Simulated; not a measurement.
NaAg2 at 3 levels of theory: results, times and hardware

The system is a crystal of composition NaAg2. A relaxation of cell and atoms at the r²SCAN level (6 atoms, 7×7×7 k mesh) took 33 s, on 2 threads of an Arm Neoverse V1. Every run below took under five minutes.

Starting cell: 6 atoms, space group Fd-3m, edges of 5.602 Å, angles of 60°, 20.72 Å³ per atom. Relaxations of cell and atoms, computed with an electronic-structure code. Settings: no spin polarisation.

Method  Basis                         k mesh    Relaxed volume (Å³/atom)  Gap (eV)  Wall time  Hardware
PBE     PAW, 420 eV                   8×8×8     21.51                     none      79 s       1 thread, Arm Neoverse N1
PBEsol  PAW, 420 eV                   12×12×12  20.17                     none      48 s       1 thread, Intel Xeon 6975P-C (Granite Rapids)
r²SCAN  PAW (an earlier set), 500 eV  7×7×7     20.68                     none      33 s       2 threads, Arm Neoverse V1

No ratio to PBE is drawn for r²SCAN, since the runs differ in hardware and settings.

The r²SCAN run was launched with:
    dft run input.yaml --threads 2 --pin off --max-ram 5632MiB --backend cpu --events-out ev --progress --plain --runs-dir out

Times are wall-clock times, each measured once on a shared host, where other jobs can slow it. The times of the program are those of a development build of December 2026. The results hold for the settings shown, and need not be converged.
